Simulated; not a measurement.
# Timings for CH3Al2FGe: HF and r²SCAN

CH3Al2FGe has 8 atoms, and is taken here as neutral and with spin multiplicity 1. A run at the r²SCAN-D4/def2-SVP level (111 basis functions) finished in 1.9 s, on 2 threads of an Arm Neoverse V2. Every run below took under ten seconds.

Neighbour distances include: Ge–C 1.81 Å, Al–Al 2.50 Å, Al–F 1.66 Å, Al–C 1.97 Å. Single points, computed with an electronic-structure code. Each run used 2 threads of an Arm Neoverse V2.
- r²SCAN-D4 (def2-SVP, 111 functions; no search from other starts): 1.9 s; energy −2700.96223 hartree
- HF (STO-3G, 49 functions): 0.22 s; energy −2666.86565 hartree

No ratio is drawn from the two times, since the runs differ in settings.

The r²SCAN-D4/def2-SVP run was launched with `dft run input.yaml --threads 2 --pin off --max-ram 4350MiB --events-out events.jsonl --progress --plain --runs-dir runs`.

Each time is the wall time of a single run on a shared host, where other jobs can slow it. The times of the program are those of a development build of December 2026. Unless noted, its times include a search for a lower state from other starts. The results hold for the settings shown, and need not be converged.
